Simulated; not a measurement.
# CH2ClZn: results and run times by method

CH2ClZn (SMILES Cl[CH-][ZnH]) has 5 atoms, and is taken here with a charge of −1 and with spin multiplicity 1. A run at the CCSD(T)/def2-TZVPPD level (189 basis functions) took 77 s, on 2 threads of an Arm Neoverse V1.

Neighbour distances: Zn–C 1.85 Å, C–Cl 1.80 Å, Zn–H 1.56 Å, C–H 1.09 Å. Single points, run with an electronic-structure code. Settings: def2-TZVPPD (189 functions). Each one ran with 2 threads of an Arm Neoverse V1.

| Method | Energy (hartree) | Correlation energy (hartree) | HOMO–LUMO gap (eV) | Wall time | Notes |
| --- | --- | --- | --- | --- | --- |
| PBE-D4 | −2278.39000 | – | – | 3.2 s |  |
| r²SCAN-D4 | −2278.82162 | – | – | 5.5 s |  |
| B3LYP-D4 | −2278.96671 | – | – | 4.4 s |  |
| PBE0-D4 | −2278.43965 | – | 2.46 | 4.1 s |  |
| ωB97M-V | −2278.74453 | – | – | 14 s |  |
| CCSD(T) | −2277.18823 | −0.91784 | – | 77 s | 15 frozen orbitals |

On like hardware and at like settings, r²SCAN-D4 took about 1.7 times as long as PBE-D4, ωB97M-V about 4.4 times and CCSD(T) about 24 times. The highest filled level lies above zero in at least one run, where the extra charge is then held only by the finite basis.

The CCSD(T) run was launched with `dft run in.yaml --threads 2 --pin off --events-out ev --progress --plain --max-ram 4352MiB`.

Times are wall-clock times, each measured once on a shared host, where other jobs can slow it. The times of the program are those of a development build of December 2026. Unless noted, its times include a search for a lower state from other starts. Results belong to these settings; their convergence is not shown here.
